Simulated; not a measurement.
# Timings for TiO2: PBEsol and HSE06

The system is a periodic cell of composition TiO2. A run at the HSE06 level (108 atoms, 1×1×1 shifted k mesh) finished in 74 s, on one NVIDIA GB300 GPU and 8 threads of an Arm Neoverse V2. Every run below took under five minutes.

Cell: 108 atoms, space group P1, edges of 11.311, 11.311 and 9.548 Å, angles of 90°, 11.31 Å³ per atom. Single points with forces, populations and analysis of states, computed with an electronic-structure code. Settings: plane waves to 420 eV with PAW; a 1×1×1 shifted k mesh; no spin polarisation; symmetry off. Each run used one NVIDIA GB300 GPU and 8 threads of an Arm Neoverse V2.
- PBEsol (also stress): 5.3 s; gap 0.68 eV, largest force 15.421 eV/Å
- HSE06: 74 s; gap 1.65 eV, largest force 15.803 eV/Å

No cost ratio is given, since the runs differ in settings. From PBEsol to HSE06 the gap goes from 0.68 to 1.65 eV. The forces show that the atoms are well away from equilibrium.

Times are wall-clock times, each measured once on a host shared with other jobs, which makes it rough. Other jobs may have used the GPU too. The times of the program are those of a development build of December 2026. Gaps are read on the k mesh, which can miss the band edges. Results belong to these settings; their convergence is not shown here.
